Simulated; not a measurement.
# What HF and PBE0 cost for ZnSiH3OF

ZnSiH3OF (SMILES [F][Zn][O][SiH3]) has 7 atoms, and is taken here as neutral and with spin multiplicity 1. A run at the PBE0/def2-SVP level (92 basis functions) took 14 s, on 1 thread of an Arm Neoverse V1.

Neighbour distances: Zn–F 1.74 Å, Zn–O 1.75 Å, Si–O 1.63 Å, Si–H 1.49 Å. Single points with forces, computed with an electronic-structure code. Each one ran with 1 thread of an Arm Neoverse V1.
- HF (def2-SVP, 92 functions): 5.7 s; energy −2242.39093 hartree, HOMO–LUMO gap 13.29 eV, dipole 0.74 D
- B3LYP (6-31G*, 91 functions): 15 s; energy −2245.56287 hartree, HOMO–LUMO gap 6.38 eV, dipole 0.49 D
- PBE0 (def2-SVP, 92 functions): 14 s; energy −2244.79253 hartree, HOMO–LUMO gap 6.96 eV, dipole 0.50 D

No ratio to HF/def2-SVP is drawn for B3LYP/6-31G* or PBE0/def2-SVP, since the runs differ in settings.

The PBE0/def2-SVP run was launched with `dft run molecule.yaml --threads 1 --pin off --max-ram 2610MiB --events-out events.jsonl --progress --plain --runs-dir runs`.

Times are wall-clock times, each measured once on a shared host, where other jobs can slow it. The program was a development build of December 2026, and later builds may differ in speed. Unless noted, its times include a search for a lower state from other starts. The results hold for the settings shown, and need not be converged.
